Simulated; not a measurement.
How long does MP2 take for W6Si4?

W6Si4 has 10 atoms, and is taken here as neutral and with spin multiplicity 1. A run at the MP2/def2-SVP level (264 basis functions) took 1.9 min, on 4 threads of an Arm Neoverse V2, building on an earlier run. Every run below took under five minutes.

Neighbour distances: W–W 2.32 to 3.97 Å, W–Si 2.36 to 3.39 Å, Si–Si 2.42 to 2.64 Å. Single points, computed with an electronic-structure code. Settings: no search from other starts; core potential. Each one ran with 4 threads of an Arm Neoverse V2.

Method     Basis                      Energy (hartree)  Correlation energy (hartree)  HOMO–LUMO gap (eV)  Dipole (D)  Wall time  Notes
PBE-D4     def2-TZVP (388 functions)  −1560.41244       –                             0.66                –           22 s       started from an earlier run
r²SCAN-D4  def2-TZVP (388 functions)  −1560.73531       –                             0.79                –           51 s       started from an earlier run
HF         def2-SVP (264 functions)   −1553.06949       –                             –                   5.02        25 s       also forces
HSE06-D4   def2-TZVP (388 functions)  −1560.05555       –                             1.17                3.04        66 s       started from an earlier run; also forces
PBE0-D4    def2-TZVP (388 functions)  −1560.07474       –                             1.86                –           73 s       started from an earlier run
PBE-QIDH   def2-TZVP (388 functions)  −1559.15363       –                             –                   –           1.7 min    20 frozen orbitals; started from an earlier run
MP2        def2-SVP (264 functions)   −1556.44757       −3.37808                      –                   –           1.9 min    20 frozen orbitals; started from an earlier run

No ratio to PBE-D4/def2-TZVP is drawn for the higher levels, because of different settings or a start from an earlier run.

The MP2/def2-SVP run was launched with:
    dft run in.yaml --threads 4 --pin off --events-out ev --progress --plain --max-ram 6963MiB

Each time is the wall time of a single run on a host shared with other jobs, which makes it rough. The program was a development build of December 2026, and later builds may differ in speed. The results hold for the settings shown, and need not be converged.
